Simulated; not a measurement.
What PBE and CCSD(T) cost for B7H6

B7H6 has 13 atoms, and is taken here as neutral and with spin multiplicity 2. A run at the CCSD(T)/def2-SVP level (128 basis functions) took 37 s, on 4 threads of an Arm Neoverse V2, building on an earlier run. Every run below took under a minute.

Neighbour distances: B–B 1.59 to 1.84 Å, B–H 1.19 to 1.20 Å. Single points, computed with an electronic-structure code. Settings: unrestricted; no search from other starts; started from an earlier run. Each run used 4 threads of an Arm Neoverse V2.

Method     Basis                      Energy (hartree)  Correlation energy (hartree)  Wall time  Notes
PBE-D4     def2-TZVP (253 functions)  −177.27133        –                             5.0 s
revPBE-D4  def2-TZVP (253 functions)  −177.54832        –                             4.9 s
r²SCAN-D4  def2-TZVP (253 functions)  −177.43951        –                             10 s
HF         def2-TZVP (253 functions)  −176.18998        –                             4.7 s
PBE0-D4    def2-TZVP (253 functions)  −177.31274        –                             7.0 s
ωB97M-V    def2-TZVP (253 functions)  −177.43493        –                             21 s
MP2        def2-TZVP (253 functions)  −176.94586        −0.75588                      5.5 s      7 frozen orbitals
RPA@PBE    def2-TZVP (253 functions)  −177.41223        −1.27553                      9.0 s      7 frozen orbitals
CCSD(T)    def2-SVP (128 functions)   −176.74456        −0.73337                      37 s       7 frozen orbitals

No ratio to PBE-D4/def2-TZVP is drawn for the higher levels, because of different settings or a start from an earlier run.

The CCSD(T)/def2-SVP run was launched with:
    dft run in.yaml --threads 4 --pin off --events-out ev --progress --plain --max-ram 4787MiB

Each time is the wall time of a single run on a host shared with other jobs, which makes it rough. The program was a development build of December 2026, and later builds may differ in speed. The results hold for the settings shown, and need not be converged.
